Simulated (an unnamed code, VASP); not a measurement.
# MgCl2 at 10 levels of theory: results, times and hardware

The system is a crystal of composition MgCl2. A run at the G₀W₀@PBE level (3 atoms, 4×4×4 k mesh) took 72 s in the unnamed code, on 2 threads of an Intel Xeon Platinum 8488C (Sapphire Rapids).

Cell: 3 atoms, space group Fm-3m, edges of 4.478 Å, angles of 60°, 21.16 Å³ per atom. Single points, run with the unnamed code. Settings: no spin polarisation.

| Method | Basis | k mesh | Gap (eV) | Pressure (GPa) | Correlation energy (eV/atom) | Wall time | Hardware | Notes |
| --- | --- | --- | --- | --- | --- | --- | --- | --- |
| PBE | PAW, 420 eV | 6×6×6 | 3.33 | 0.9 | – | 0.51 s | 4 threads, Arm Neoverse V1 | also forces, stress and fields on a grid |
| r²SCAN | PAW, 500 eV | 6×6×6 | 4.16 | 0.0 | – | 1.5 s | 2 threads, Arm Neoverse V2 | also forces and stress |
| HSE06 | PAW, 420 eV | 4×4×4 | 4.59 | −0.2 | – | 4.2 s | 4 threads, Arm Neoverse V1 | also forces and stress |
| PBE0 | PAW, 420 eV | 6×6×6 | 5.32 | −0.2 | – | 48 s | 2 threads, Arm Neoverse V2 | also forces, stress and bands on a path |
| RPA@PBE | norm-conserving potentials, 1143 eV | 4×4×4 | – | – | −11.056 | 3.7 min | 1 × NVIDIA H100 + 2 threads, AMD EPYC 7R13 (Zen 3) | response to 264 eV, extrapolated |
| G₀W₀@HSE06 | PAW, 420 eV | 4×4×4 | 5.94 | – | – | 64 s | 2 threads, Intel Xeon Platinum 8488C (Sapphire Rapids) | 238 empty bands; screening to 140 eV; contour deformation |
| G₀W₀@LDA | PAW, 420 eV | 4×4×4 | 5.19 | – | – | 21 s | 2 threads, Intel Xeon Platinum 8488C (Sapphire Rapids) | 238 empty bands; screening to 140 eV; contour deformation |
| G₀W₀@PBE | PAW, 420 eV | 4×4×4 | 5.43 | – | – | 72 s | 2 threads, Intel Xeon Platinum 8488C (Sapphire Rapids) | 438 empty bands; screening to 210 eV; contour deformation |

No ratio to PBE is drawn for the higher levels, since the runs differ in hardware or settings. From PBE to PBE0 the gap goes from 3.33 to 5.32 eV. The 5.94 eV of G₀W₀@HSE06 is a quasiparticle gap; its starting point has 4.59 eV.

The cell is the same as above. Single points, computed with VASP 6.6.1. Settings: no spin polarisation.

| Method | Basis | k mesh | Gap (eV) | Pressure (GPa) | Hardware | Notes |
| --- | --- | --- | --- | --- | --- | --- |
| PBE | PAW (Cl, Mg), 520 eV | 6×6×6 | 3.30 | 0.7 | 1 MPI rank, Intel Xeon Platinum 8488C (Sapphire Rapids) |  |
| r²SCAN | PAW (Cl, Mg), 660 eV | 6×6×6 | 4.12 | −0.3 | 1 MPI rank, AMD EPYC 7R13 (Zen 3) | also fields on a grid |
| HSE06 | PAW (Cl, Mg), 520 eV | 4×4×4 | 4.54 | −0.4 | 1 MPI rank, Intel Xeon Platinum 8488C (Sapphire Rapids) |  |
| G₀W₀@r²SCAN | PAW (Cl_GW, Mg_GW), 500 eV | 4×4×4 | 5.83 | – | 1 MPI rank, Intel Xeon Platinum 8259CL (Cascade Lake) | 246 bands; screening to 140 eV; PRECFOCK = Fast |

The 5.83 eV of G₀W₀@r²SCAN is a quasiparticle gap; its starting point has 4.13 eV.

The starting cell is the same as above. Relaxation of cell and atoms, run with the unnamed code. Further output: fields on a grid. Settings: plane waves to 420 eV with PAW; a 4×4×4 k mesh; no spin polarisation. HSE06 took 15 s on 2 threads of an Arm Neoverse V2. Result: relaxed volume 21.09 Å³/atom, gap 4.61 eV.

Starting cell: 3 atoms, space group Fm-3m, edges of 4.505 Å, angles of 60°, 21.55 Å³ per atom. Relaxations of cell and atoms, run with the unnamed code. Settings: a 6×6×6 k mesh; no spin polarisation. Each run used 2 threads of an Arm Neoverse V2.

| Method | Basis | Relaxed volume (Å³/atom) | Gap (eV) | Wall time |
| --- | --- | --- | --- | --- |
| LDA | PAW, 420 eV | 19.95 | 3.25 | 2.0 s |
| r²SCAN | PAW, 500 eV | 21.16 | 4.16 | 5.5 s |

No cost ratio is given, since the runs differ in settings.

The G₀W₀@PBE run was launched with `dft run input.yaml --threads 2 --pin off --max-ram 3686MiB --backend cpu --events-out ev --progress --plain --runs-dir out`.

Times are wall-clock times, each measured once on a shared host, where other jobs can slow it. Other jobs may have used the GPU too. The unnamed code was a development build of December 2026, and later builds may differ in speed. Gaps are read on the k mesh, which can miss the band edges. Results belong to these settings; their convergence is not shown here.
